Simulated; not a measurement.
# What r²SCAN and CCSD(T) cost for CH2F2Ga

CH2F2Ga (SMILES F[CH2][Ga][F]) has 6 atoms, and is taken here as neutral and with spin multiplicity 2. A run at the CCSD(T)/def2-SVP level (84 basis functions) took 60 s, on 1 thread of an AMD EPYC (Zen 3). Every run below took under five minutes.

Neighbour distances: Ga–F 1.78 Å, Ga–C 2.10 Å, C–F 1.36 Å, C–H 1.10 Å. Single points, run with an electronic-structure code. Settings: unrestricted. Each one ran with 1 thread of an AMD EPYC (Zen 3).

| Method | Basis | Energy (hartree) | Correlation energy (hartree) | Dipole (D) | Wall time | Notes |
| --- | --- | --- | --- | --- | --- | --- |
| PBE0 | def2-TZVPD (189 functions) | −2163.46033 | – | 1.16 | 32 s | also forces |
| MP2 | def2-TZVPP (169 functions) | −2162.13361 | −0.86868 | – | 19 s | 12 frozen orbitals |
| CCSD(T) | def2-SVP (84 functions) | −2161.44106 | −0.72566 | – | 60 s | 12 frozen orbitals |

No ratio to PBE0/def2-TZVPD is drawn for MP2/def2-TZVPP or CCSD(T)/def2-SVP, since the runs differ in settings.

Another geometry was used too. Neighbour distances: Ga–F 1.80 Å, Ga–C 2.31 Å, C–F 1.37 Å, C–H 1.09 Å. Single point, run with an electronic-structure code. Settings: def2-SVP (84 functions); unrestricted; no search from other starts. r²SCAN-D4 took 9.3 s on 1 thread of an AMD EPYC (Zen 3). Result: energy −2163.28184 hartree.

The CCSD(T)/def2-SVP run was launched with `dft run input.yaml --threads 1 --pin off --max-ram 2610MiB --events-out events.jsonl --progress --plain --runs-dir runs`.

Each time is the wall time of a single run on a shared host, where other jobs can slow it. The program was a development build of December 2026, and later builds may differ in speed. Unless noted, its times include a search for a lower state from other starts. Results belong to these settings; their convergence is not shown here.
